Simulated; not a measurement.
# How long does HSE06 take for Cd8Te3Se5?

The system is a periodic cell of composition Cd8Te3Se5. A run at the HSE06 level (64 atoms, 1×1×1 k mesh) took 55 s, on one NVIDIA GB200 GPU and 8 threads of an Arm Neoverse V2. Every run below took under a minute.

Cell: 64 atoms, space group P1, edges of 12.465 Å, angles of 90°, 30.26 Å³ per atom. Single point with forces, populations and analysis of states, computed with an electronic-structure code. Settings: plane waves to 420 eV with PAW; a 1×1×1 k mesh; no spin polarisation. HSE06 took 55 s on one NVIDIA GB200 GPU and 8 threads of an Arm Neoverse V2. Result: gap 1.41 eV, largest force 0.060 eV/Å.

Starting cell: 64 atoms, space group P1, edges of 12.471 Å, angles of 90°, 30.31 Å³ per atom. Relaxation of the atoms and part of the cell, run with an electronic-structure code. Further output: populations. Settings: plane waves to 420 eV with PAW; a 1×1×1 shifted k mesh; no spin polarisation; symmetry off. PBEsol took 7.5 s on one NVIDIA GB200 GPU and 8 threads of an Arm Neoverse V2. Result: relaxed volume 30.26 Å³/atom, gap 1.48 eV.

The HSE06 run was launched with `dft run in.yaml --threads 8 --pin off --max-ram 118750MiB --runs-dir r --events-out ev --progress --plain --backend cuda --devices 0, --max-vram 170GiB`.

Times are wall-clock times, each measured once on a host shared with other jobs, which makes it rough. Other jobs may have used the GPU too. The times of the program are those of a development build of December 2026. Gaps are read on the k mesh, which can miss the band edges. The results hold for the settings shown, and need not be converged.
